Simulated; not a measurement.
# How long does r²SCAN take for C4H6BBrSi?

C4H6BBrSi (SMILES B[SiH]1C=CC(Br)=C1) has 13 atoms, and is taken here as neutral and with spin multiplicity 1. A run at the r²SCAN-D4/def2-SVP level (150 basis functions) finished in 4.2 s, on 2 threads of an Arm Neoverse V2. Every run below took under ten seconds.

Neighbour distances include: C–Br 1.91 Å, Si–C 1.90 Å, B–Si 1.95 Å, C–C 1.33 to 1.45 Å. Single points, computed with an electronic-structure code. Each one ran with 2 threads of an Arm Neoverse V2.

| Method | Basis | Energy (hartree) | HOMO–LUMO gap (eV) | Wall time | Notes |
| --- | --- | --- | --- | --- | --- |
| r²SCAN-D4 | def2-SVP (150 functions) | −3043.77183 | 2.50 | 4.2 s | no search from other starts |
| HF | STO-3G (58 functions) | −3007.69211 | – | 0.98 s |  |

No cost ratio is given, since the runs differ in settings.

The r²SCAN-D4/def2-SVP run was launched with `dft run input.yaml --threads 2 --pin off --max-ram 5220MiB --events-out events.jsonl --progress --plain --runs-dir runs`.

Each time is the wall time of a single run on a shared host, where other jobs can slow it. The times of the program are those of a development build of December 2026. Unless noted, its times include a search for a lower state from other starts. Results belong to these settings; their convergence is not shown here.
